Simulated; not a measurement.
# How long does r²SCAN take for Ni8SnSi3?

The system is a crystal of composition Ni8SnSi3. A relaxation of cell and atoms at the r²SCAN level (12 atoms, 10×8×6 k mesh) needed 15 min, on 2 threads of a virtual AMD Turin (Zen 5).

Starting cell: 12 atoms, space group Pmm2, edges of 3.963, 5.002 and 6.865 Å, angles of 90°, 11.34 Å³ per atom. Relaxation of cell and atoms, computed with an electronic-structure code. Settings: plane waves to 500 eV with PAW; a 10×8×6 k mesh; no spin polarisation. r²SCAN took 15 min on 2 threads of a virtual AMD Turin (Zen 5). Result: relaxed volume 11.41 Å³/atom, no gap.

Starting cell: 12 atoms, space group Pmm2, edges of 3.959, 4.989 and 6.858 Å, angles of 90°, 11.29 Å³ per atom. Relaxation of cell and atoms, run with an electronic-structure code. Settings: plane waves to 420 eV with PAW; a 10×8×6 k mesh; no spin polarisation. PBEsol took 20 min on 2 threads of an Arm Neoverse V1. Result: relaxed volume 11.36 Å³/atom, no gap.

The r²SCAN run was launched with `dft run input.yaml --threads 2 --pin off --max-ram 5120MiB --backend cpu --events-out ev --progress --plain --runs-dir out`.

Times are wall-clock times, each measured once on a host shared with other jobs, which makes it rough. The program was a development build of December 2026, and later builds may differ in speed. The results hold for the settings shown, and need not be converged.
